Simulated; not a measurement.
Sn4Ge2H12: results and run times by method

Sn4Ge2H12 has 18 atoms, and is taken here as neutral and with spin multiplicity 1. A run at the MP2/def2-SVP level (228 basis functions) finished in 7.5 s, on 4 threads of an Intel Xeon Platinum 8488C (Sapphire Rapids), building on an earlier run. Every run below took under a minute.

Neighbour distances include: Sn–Sn 2.81 Å, Sn–Ge 2.63 Å, Ge–Ge 2.45 Å, Sn–H 1.73 to 1.74 Å. Single points, run with an electronic-structure code. Settings: no search from other starts. Hardware for each run: 4 threads of an Intel Xeon Platinum 8488C (Sapphire Rapids).

Method     Basis                      Energy (hartree)  Correlation energy (hartree)  HOMO–LUMO gap (eV)  Wall time  Notes
LDA        def2-TZVP (368 functions)  −5010.71559       –                             4.06                3.2 s      core potential; started from an earlier run
PBE-D4     def2-TZVP (368 functions)  −5017.82566       –                             4.12                5.5 s      core potential; started from an earlier run
r²SCAN-D4  def2-TZVP (368 functions)  −5018.78054       –                             4.56                10 s       core potential; started from an earlier run
HF         STO-3G (156 functions)     −27963.95280      –                             15.11               3.7 s
PBE0-D4    def2-TZVP (368 functions)  −5017.98827       –                             5.77                17 s       core potential; started from an earlier run
MP2        def2-SVP (228 functions)   −5011.52488       −0.92172                      –                   7.5 s      34 frozen orbitals; core potential; started from an earlier run

No ratio to PBE-D4/def2-TZVP is drawn for r²SCAN-D4/def2-TZVP, PBE0-D4/def2-TZVP or MP2/def2-SVP, because of different settings or a start from an earlier run.

The MP2/def2-SVP run was launched with:
    dft run in.yaml --threads 4 --pin off --events-out ev --progress --plain --max-ram 6963MiB

Each time is the wall time of a single run on a shared host, where other jobs can slow it. The times of the program are those of a development build of December 2026. Results belong to these settings; their convergence is not shown here.
